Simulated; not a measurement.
# What PBE and CCSD(T) cost for C9H14CuNO

C9H14CuNO has 26 atoms, and is taken here as neutral and with spin multiplicity 1. A run at the CCSD(T)/def2-SVP level (255 basis functions) needed 18 s, on one NVIDIA H100 GPU and 2 threads of an AMD EPYC 7R13 (Zen 3), building on an earlier run.

Neighbour distances include: Cu–O 1.79 Å, Cu–N 1.86 Å, C–O 1.41 Å, C–N 1.36 Å. Single points, run with an electronic-structure code. Hardware for each run: one NVIDIA H100 GPU and 2 threads of an AMD EPYC 7R13 (Zen 3).

| Method | Basis | Energy (hartree) | Correlation energy (hartree) | HOMO–LUMO gap (eV) | Dipole (D) | Wall time | Notes |
| --- | --- | --- | --- | --- | --- | --- | --- |
| PBE-D4 | def2-SVP (255 functions) | −2120.50561 | – | 1.29 | – | 8.0 s | no search from other starts; started from an earlier run |
| r²SCAN-D4 | def2-TZVP (470 functions) | −2121.82766 | – | 1.61 | 7.69 | 14 s | no search from other starts; density fitting; started from an earlier run; also forces |
| HF | 6-31G (154 functions) | −2116.74416 | – | 9.55 | – | 11 s | no search from other starts |
| B3LYP-D4 | 6-31G (154 functions) | −2121.59783 | – | 2.84 | – | 15 s | no search from other starts |
| PBE0-D4 | def2-SVP (255 functions) | −2120.54652 | – | 3.01 | – | 13 s | no search from other starts; started from an earlier run |
| ωB97M-V | def2-TZVP (470 functions) | −2121.79878 | – | 7.50 | – | 15 s | no search from other starts; density fitting; started from an earlier run |
| PBE-QIDH | 6-31G* (216 functions) | −2120.30044 | – | – | – | 14 s | 16 frozen orbitals |
| MP2 | def2-TZVP (470 functions) | −2119.75147 | −2.36652 | – | – | 11 s | 20 frozen orbitals; no search from other starts; started from an earlier run |
| RPA@PBE | def2-TZVP (470 functions) | −2120.82125 | −3.60778 | – | – | 18 s | 20 frozen orbitals; no search from other starts; started from an earlier run |
| CCSD(T) | def2-SVP (255 functions) | −2118.67985 | −2.04575 | – | – | 18 s | 20 frozen orbitals; no search from other starts; started from an earlier run |

No ratio to PBE-D4/def2-SVP is drawn for the higher levels, because of different settings or a start from an earlier run.

The CCSD(T)/def2-SVP run was launched with `dft run in.yaml --threads 2 --pin off --events-out ev --progress --plain --max-ram 32768MiB --backend cuda --devices 0, --max-vram 18GiB`.

Times are wall-clock times, each measured once on a host shared with other jobs, which makes it rough. Other jobs may have used the GPU too. The program was a development build of December 2026, and later builds may differ in speed. Unless noted, its times include a search for a lower state from other starts. Results belong to these settings; their convergence is not shown here.
